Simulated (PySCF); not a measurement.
# What ωB97X-D and PBE0 cost for C6H11P2

C6H11P2 (SMILES PC[P-]C1=CCCC1) has 19 atoms, and is taken here with a charge of −1 and with spin multiplicity 1. An NMR calculation at the PBE0/pcSseg-1 level (205 basis functions) finished in 38 s in PySCF, on 1 thread of an Arm Neoverse V2. Every run below took under a minute.

Neighbour distances: C–P 1.78 to 1.88 Å, C–C 1.37 to 1.54 Å, P–H 1.43 Å, C–H 1.09 to 1.12 Å. NMR calculations, run with PySCF 2.14.0 (with in-house routines). Settings: pcSseg-1 (205 functions); density fitting. Hardware for each run: 1 thread of an Arm Neoverse V2.

| Method | Mean C shielding (ppm) | Mean H shielding (ppm) | HOMO–LUMO gap (eV) | Wall time | Notes |
| --- | --- | --- | --- | --- | --- |
| PBE0 | 117.5 | 28.95 | 4.36 | 38 s | continuum solvent, cyclohexane |
| ωB97X-D | 116.9 | 29.21 | 7.49 | 47 s |  |

No ratio is drawn from the two times, since the runs differ in settings.

Each time is the wall time of a single run on a host shared with other jobs, which makes it rough. Results belong to these settings; their convergence is not shown here.
